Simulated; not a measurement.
Timings for BSiHO: PBE, CCSD(T) and more

BSiHO has 4 atoms, and is taken here as neutral and with spin multiplicity 5, which need not be its ground state. A run at the CCSD(T)/def2-QZVPP level (214 basis functions) took 92 s, on 4 threads of an Arm Neoverse V1.

Neighbour distances: Si–O 1.66 Å, B–O 1.30 Å, B–H 1.20 Å. Single points, computed with an electronic-structure code.

Method    Basis                       Energy (hartree)  Correlation energy (hartree)  Wall time  Hardware                                            Notes
PBE       cc-pVDZ (51 functions)      −389.67618        –                             2.3 s      1 thread, Arm Neoverse N1                           unrestricted
revPBE    cc-pVDZ (51 functions)      −389.85890        –                             2.3 s      1 thread, Arm Neoverse N1                           unrestricted
r²SCAN    cc-pVDZ (51 functions)      −389.87879        –                             5.0 s      1 thread, Arm Neoverse N1                           unrestricted
HF        cc-pVDZ (51 functions)      −388.92118        –                             0.93 s     1 thread, Arm Neoverse N1                           unrestricted
B3LYP     cc-pVDZ (51 functions)      −389.96279        –                             2.9 s      1 thread, Arm Neoverse N1                           unrestricted
PBE0      cc-pVDZ (51 functions)      −389.71082        –                             3.0 s      1 thread, Arm Neoverse N1                           unrestricted
ωB97M-V   cc-pVDZ (51 functions)      −389.87900        –                             13 s       1 thread, Arm Neoverse N1                           unrestricted
PBE-QIDH  cc-pVDZ (51 functions)      −389.58086        –                             3.3 s      1 thread, Arm Neoverse N1                           7 frozen orbitals; unrestricted
MP2       cc-pVDZ (51 functions)      −389.20423        −0.28553                      2.9 s      1 thread, Arm Neoverse N1                           no frozen orbitals; restricted open-shell
RPA@PBE   cc-pVDZ (51 functions)      −389.36131        −0.47792                      3.7 s      1 thread, Arm Neoverse N1                           7 frozen orbitals; unrestricted
CCSD(T)   cc-pVDZ (51 functions)      −389.22197        −0.30079                      5.5 s      1 thread, Arm Neoverse N1                           7 frozen orbitals; unrestricted
CCSD(T)   def2-TZVPP (118 functions)  −389.35456        −0.37631                      10 s       1 × NVIDIA H100 + 2 threads, AMD EPYC 7R13 (Zen 3)  7 frozen orbitals; unrestricted
CCSD(T)   def2-QZVPP (214 functions)  −389.39507        −0.40275                      92 s       4 threads, Arm Neoverse V1                          7 frozen orbitals; unrestricted
CCSDT(Q)  cc-pVDZ (51 functions)      −389.22351        −0.30232                      4.0 min    1 thread, Arm Neoverse N1                           7 frozen orbitals; unrestricted
CCSDTQ    STO-3G (20 functions)       −384.28837        −0.10271                      40 s       1 thread, Arm Neoverse N1                           7 frozen orbitals; restricted open-shell

No ratio to PBE/cc-pVDZ is drawn for the higher levels, because of different hardware or settings or searches for a lower state. CCSDT(Q)/cc-pVDZ lies 1.54 millihartree below CCSD(T)/cc-pVDZ.

The CCSD(T)/def2-QZVPP run was launched with:
    dft run in.yaml --threads 4 --pin off --events-out ev --progress --plain --max-ram 9574MiB

Times are wall-clock times, each measured once on a shared host, where other jobs can slow it. Other jobs may have used the GPU too. The program was a development build of December 2026, and later builds may differ in speed. Unless noted, its times include a search for a lower state from other starts. The results hold for the settings shown, and need not be converged.
